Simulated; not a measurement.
# The cost of calculations on SiC

The system is a periodic cell of composition SiC. A run at the HSE06 level (96 atoms, 1×1×1 shifted k mesh) took 37 s, on one NVIDIA GB300 GPU and 8 threads of an Arm Neoverse V2. Every run below took under a minute.

Cell: 96 atoms, space group P1, edges of 9.234, 10.663 and 10.076 Å, angles of 90°, 10.33 Å³ per atom. Single points with forces, populations and analysis of states, computed with an electronic-structure code. Settings: plane waves to 420 eV with PAW; a 1×1×1 shifted k mesh; no spin polarisation; symmetry off. Each run used one NVIDIA GB300 GPU and 8 threads of an Arm Neoverse V2.
- PBE: 7.4 s; gap 2.44 eV, largest force 13.085 eV/Å
- HSE06: 37 s; largest force 13.457 eV/Å

No cost ratio is given, because of a GPU on a shared host. At one k point in this cell, the results of HSE06 may be off. The forces show that the atoms are well away from equilibrium.

The HSE06 run was launched with `dft run in.yaml --threads 8 --pin off --max-ram 118750MiB --runs-dir r --events-out ev --progress --plain --backend cuda --devices 0,`.

Each time is the wall time of a single run on a host shared with other jobs, which makes it rough. Other jobs may have used the GPU too. The times of the program are those of a development build of December 2026. Gaps are read on the k mesh, which can miss the band edges. The results hold for the settings shown, and need not be converged.
